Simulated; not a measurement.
How long does G₀W₀@PBE take for Ba2NCl?

The system is a crystal of composition Ba2NCl. A run at the G₀W₀@PBE level (4 atoms, 4×4×4 k mesh) needed 4.9 min, on 2 threads of an Arm Neoverse V2.

Cell: 4 atoms, space group R-3m, edges of 7.983 Å, angles of 29.8°, 27.79 Å³ per atom. Single points, run with an electronic-structure code. Settings: no spin polarisation.

Method       Basis        k mesh  Gap (eV)  Pressure (GPa)  Largest force (eV/Å)  Wall time  Hardware                                                 Notes
PBE          PAW, 420 eV  8×8×8   1.07      0.6             0.020                 5.7 s      2 threads, Arm Neoverse V1                               also forces, stress and bands on a path
r²SCAN       PAW, 500 eV  6×6×6   1.26      0.0             0.000                 7.3 s      2 threads, Arm Neoverse V1                               also forces and stress
HSE06        PAW, 420 eV  4×4×4   1.94      −0.2            0.119                 69 s       4 threads, Intel Xeon at 2.5 GHz (Skylake/Cascade Lake)  also forces and stress
HSE06        PAW, 420 eV  6×6×6   1.94      −0.2            0.116                 3.7 min    4 threads, Arm Neoverse V1                               also forces, stress, bands on a path and fields on a grid
G₀W₀@HSE06   PAW, 420 eV  4×4×4   2.28      –               –                     21 min     2 threads, Arm Neoverse V1                               418 empty bands; screening to 140 eV; contour deformation
G₀W₀@PBE     PAW, 420 eV  4×4×4   1.82      –               –                     4.9 min    2 threads, Arm Neoverse V2                               331 empty bands; screening to 120 eV; contour deformation
G₀W₀@r²SCAN  PAW, 500 eV  4×4×4   1.94      –               –                     13 min     2 threads, Arm Neoverse V1                               418 empty bands; screening to 140 eV; contour deformation

No ratio to PBE is drawn for the higher levels, since the runs differ in hardware or settings. The 2.28 eV of G₀W₀@HSE06 is a quasiparticle gap; its starting point has 1.94 eV.

Starting cell: 4 atoms, space group R-3m, edges of 8.011 Å, angles of 29.9°, 28.27 Å³ per atom. Relaxations of cell and atoms, computed with an electronic-structure code. Settings: no spin polarisation. Each run used 1 thread of an Arm Neoverse V1.

Method  Basis        k mesh    Relaxed volume (Å³/atom)  Gap (eV)  Wall time
PBE     PAW, 420 eV  12×12×12  28.20                     1.10      3.0 min
r²SCAN  PAW, 500 eV  8×8×8     27.79                     1.26      2.2 min

No cost ratio is given, since the runs differ in settings.

The G₀W₀@PBE run was launched with:
    dft run input.yaml --threads 2 --pin off --max-ram 2211MiB --backend cpu --events-out ev --progress --plain --runs-dir out

Times are wall-clock times, each measured once on a host shared with other jobs, which makes it rough. The times of the program are those of a development build of December 2026. Gaps are read on the k mesh, which can miss the band edges. The results hold for the settings shown, and need not be converged.
